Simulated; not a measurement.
# The cost of calculations on CH6FGaSi2

CH6FGaSi2 has 11 atoms, and is taken here as neutral and with spin multiplicity 1. A run at the CCSD(T)/def2-TZVPP level (278 basis functions) needed 4.3 min, on 4 threads of an Arm Neoverse V2.

Neighbour distances include: Ga–Si 2.62 Å, Si–F 1.63 Å, Si–C 1.84 to 1.92 Å, Si–H 1.48 to 1.50 Å. Single points, computed with an electronic-structure code. Hardware for each run: 4 threads of an Arm Neoverse V2.

| Method | Basis | Energy (hartree) | Correlation energy (hartree) | HOMO–LUMO gap (eV) | Dipole (D) | Wall time | Notes |
| --- | --- | --- | --- | --- | --- | --- | --- |
| PBE-D4 | def2-TZVPP (278 functions) | −2644.79552 | – | 1.91 | 0.91 | 2.9 s | also forces |
| r²SCAN-D4 | def2-TZVPP (278 functions) | −2645.40138 | – | 2.21 | 1.06 | 6.0 s | also forces |
| PBE0-D4 | def2-TZVPP (278 functions) | −2644.89773 | – | 3.51 | – | 4.2 s |  |
| ωB97M-V | def2-TZVPP (278 functions) | −2645.33593 | – | 7.10 | 0.90 | 16 s | also forces |
| ωB97X-V | def2-TZVPP (278 functions) | −2645.21684 | – | 7.41 | – | 11 s |  |
| B2PLYP | def2-TZVPP (278 functions) | −2644.83379 | – | – | – | 7.5 s | 21 frozen orbitals |
| MP2 | def2-QZVPP (523 functions) | −2643.29430 | −1.17331 | – | – | 33 s | 21 frozen orbitals |
| CCSD(T) | def2-TZVPP (278 functions) | −2643.00909 | −0.95257 | – | – | 4.3 min | 21 frozen orbitals |

At the same numerical settings on the same kind of machine, r²SCAN-D4/def2-TZVPP took about 2.1 times as long as PBE-D4/def2-TZVPP, and ωB97M-V/def2-TZVPP about 5.4 times. No ratio to PBE-D4/def2-TZVPP is drawn for the other higher levels, since the runs differ in settings.

The CCSD(T)/def2-TZVPP run was launched with `dft run in.yaml --threads 4 --pin off --events-out ev --progress --plain --max-ram 10444MiB`.

Each time is the wall time of a single run on a host shared with other jobs, which makes it rough. The times of the program are those of a development build of December 2026. Unless noted, its times include a search for a lower state from other starts. Results belong to these settings; their convergence is not shown here.
